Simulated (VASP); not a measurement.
# What PBEsol and r²SCAN cost for Sr6Ti8Cd2O24

The system is a supercell of composition Sr6Ti8Cd2O24. A run at the r²SCAN level (40 atoms, 1×1×1 shifted k mesh) finished in 22 min in VASP, with 1 MPI rank on an Intel Xeon Platinum 8375C (Ice Lake).

Cell: 40 atoms, edges of 7.783 Å, angles of 90°, 11.79 Å³ per atom. Single points with forces and stress, computed with VASP 6.6.1. Settings: plane waves to 520 eV with PAW (Cd, O, Sr_sv, Ti_sv); a 1×1×1 shifted k mesh; no spin polarisation; symmetry off. Each one ran with 1 MPI rank on an Intel Xeon Platinum 8375C (Ice Lake).

| Method | Gap (eV) | Pressure (GPa) | Largest force (eV/Å) | Wall time | Notes |
| --- | --- | --- | --- | --- | --- |
| PBEsol | 2.76 | −1.9 | 0.153 | 9.7 min | also fields on a grid |
| r²SCAN | 3.21 | 0.5 | 0.275 | 22 min |  |

No cost ratio is given, since the runs differ in settings. The gap is 0.45 eV wider with r²SCAN than with PBEsol. The time of r²SCAN includes a first step with PBE, which took 8.0 min.

Each step of the r²SCAN run was launched with `mpirun -np 1 vasp_std > vasp.out`.

Times are wall-clock times, each measured once on a host shared with other jobs, which makes it rough. Gaps lie between the cell's highest filled and lowest empty level on the k mesh. The 1×1×1 mesh is coarse, and a denser one would cost more. The results hold for the settings shown, and need not be converged.
